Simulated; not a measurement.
# What PBE and PBE0 cost for CuSi12N16

The system is a supercell of composition CuSi12N16 with a charge of −1 per cell. A run at the PBE0 level (29 atoms, 1×1×1 shifted k mesh) needed 5.9 s, on 8 threads of an Intel Xeon 6975P-C (Granite Rapids), building on an earlier run. Every run below took under ten seconds.

Cell: 29 atoms, edges of 7.663, 7.663 and 5.852 Å, angles of 90°, 90° and 120°, 10.26 Å³ per atom. Single points with forces, computed with an electronic-structure code. Settings: plane waves to 420 eV with PAW (an earlier set); a 1×1×1 shifted k mesh; no spin polarisation. Hardware for each run: 8 threads of an Intel Xeon 6975P-C (Granite Rapids).

| Method | Gap (eV) | Largest force (eV/Å) | Wall time | Notes |
| --- | --- | --- | --- | --- |
| PBE | 0.61 | 2.170 | 0.81 s |  |
| PBE0 | 1.97 | 2.262 | 5.9 s | started from an earlier run |

No cost ratio is given, since the runs differ in settings. From PBE to PBE0 the gap goes from 0.61 to 1.97 eV. At one k point in this cell, the results of PBE0 may be off. The forces show that the atoms are well away from equilibrium.

The PBE0 run was launched with `dft run input.yaml --threads 8 --pin off --max-ram 18841MiB --backend cpu --events-out ev --progress --plain --runs-dir out`.

Each time is the wall time of a single run on a host shared with other jobs, which makes it rough. The times of the program are those of a development build of December 2026. Gaps lie between the cell's highest filled and lowest empty level on the k mesh. The 1×1×1 mesh is coarse, and a denser one would cost more. Results belong to these settings; their convergence is not shown here.
